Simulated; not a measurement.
# C4H6FLi at 2 levels of theory: results, times and hardware

C4H6FLi has 12 atoms, and is taken here as neutral and with spin multiplicity 1. A run at the r²SCAN-D4/def2-SVP level (109 basis functions) finished in 1.8 s, on 2 threads of an Arm Neoverse V2. Every run below took under ten seconds.

Neighbour distances: C–C 1.30 to 1.50 Å, Li–F 1.53 Å, Li–C 2.21 to 2.54 Å, C–H 1.06 to 1.09 Å. Single points, run with an electronic-structure code. Hardware for each run: 2 threads of an Arm Neoverse V2.
- r²SCAN-D4 (def2-SVP, 109 functions; no search from other starts): 1.8 s; energy −263.02449 hartree
- HF (STO-3G, 36 functions): 0.27 s; energy −258.38805 hartree

No ratio is drawn from the two times, since the runs differ in settings.

The r²SCAN-D4/def2-SVP run was launched with `dft run input.yaml --threads 2 --pin off --max-ram 4350MiB --events-out events.jsonl --progress --plain --runs-dir runs`.

Each time is the wall time of a single run on a host shared with other jobs, which makes it rough. The program was a development build of December 2026, and later builds may differ in speed. Unless noted, its times include a search for a lower state from other starts. The results hold for the settings shown, and need not be converged.
